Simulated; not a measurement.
# What PBE and r²SCAN cost for MnI2

The system is a periodic cell of composition MnI2. A run at the r²SCAN level (3 atoms, 8×8×4 k mesh) needed 4.3 min, on 1 thread of an Arm Neoverse V2.

Starting cell: 3 atoms, space group P-1, edges of 3.601, 3.601 and 12.419 Å, angles of 83.4°, 88.1° and 60°, 46.17 Å³ per atom. Relaxation of cell and atoms, run with an electronic-structure code. Further output: populations. Settings: plane waves to 420 eV with PAW; a 5×5×2 k mesh; spin-polarised. PBE took 82 s on 1 thread of an Arm Neoverse V2. Result: relaxed volume 60.24 Å³/atom, gap 1.08 eV, net moment 5.00 μB.

Another cell: 3 atoms, space group P-1, edges of 4.159, 4.159 and 12.597 Å, angles of 84.6°, 82.5° and 60°, 62.33 Å³ per atom. Single point with forces, stress and populations, run with an electronic-structure code. Settings: plane waves to 500 eV with PAW; an 8×8×4 k mesh; spin-polarised. r²SCAN took 4.3 min on 1 thread of an Arm Neoverse V2. Result: gap 2.17 eV, pressure 0.0 GPa, largest force 0.018 eV/Å, net moment 5.00 μB.

The r²SCAN run was launched with `dft run input.yaml --threads 1 --pin off --max-ram 2560MiB --backend cpu --events-out ev --progress --plain --runs-dir out`.

Each time is the wall time of a single run on a shared host, where other jobs can slow it. The times of the program are those of a development build of December 2026. With spin, its times can include a search for a lower state. Gaps are read on the k mesh, which can miss the band edges. Some runs may not have reached the lowest state. The results hold for the settings shown, and need not be converged.
